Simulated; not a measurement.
# Timings for CH4NSi: PBE, CCSD(T) and more

CH4NSi has 7 atoms, and is taken here with a charge of −1 and with spin multiplicity 1. A run at the CCSD(T)/def2-TZVPPD level (190 basis functions) took 44 s, on 2 threads of an Arm Neoverse V1. Every run below took under a minute.

Neighbour distances: Si–N 1.58 Å, C–H 1.09 to 1.10 Å. No bond of normal length joins CH4 and SiN, which come within 2.27 Å. Single points, computed with an electronic-structure code. Settings: def2-TZVPPD (190 functions). Each one ran with 2 threads of an Arm Neoverse V1.

| Method | Energy (hartree) | Correlation energy (hartree) | HOMO–LUMO gap (eV) | Wall time | Notes |
| --- | --- | --- | --- | --- | --- |
| PBE-D4 | −384.52133 | – | – | 2.0 s |  |
| r²SCAN-D4 | −384.69951 | – | – | 3.6 s |  |
| B3LYP-D4 | −384.82157 | – | – | 2.9 s |  |
| PBE0-D4 | −384.54280 | – | 4.95 | 2.6 s |  |
| ωB97M-V | −384.71856 | – | – | 9.0 s |  |
| CCSD(T) | −384.15262 | −0.58663 | – | 44 s | 7 frozen orbitals |

With matching settings and hardware, r²SCAN-D4 took about 1.8 times as long as PBE-D4, ωB97M-V about 4.6 times and CCSD(T) about 22 times.

The CCSD(T) run was launched with `dft run in.yaml --threads 2 --pin off --events-out ev --progress --plain --max-ram 4352MiB`.

Each time is the wall time of a single run on a host shared with other jobs, which makes it rough. The times of the program are those of a development build of December 2026. Unless noted, its times include a search for a lower state from other starts. Results belong to these settings; their convergence is not shown here.
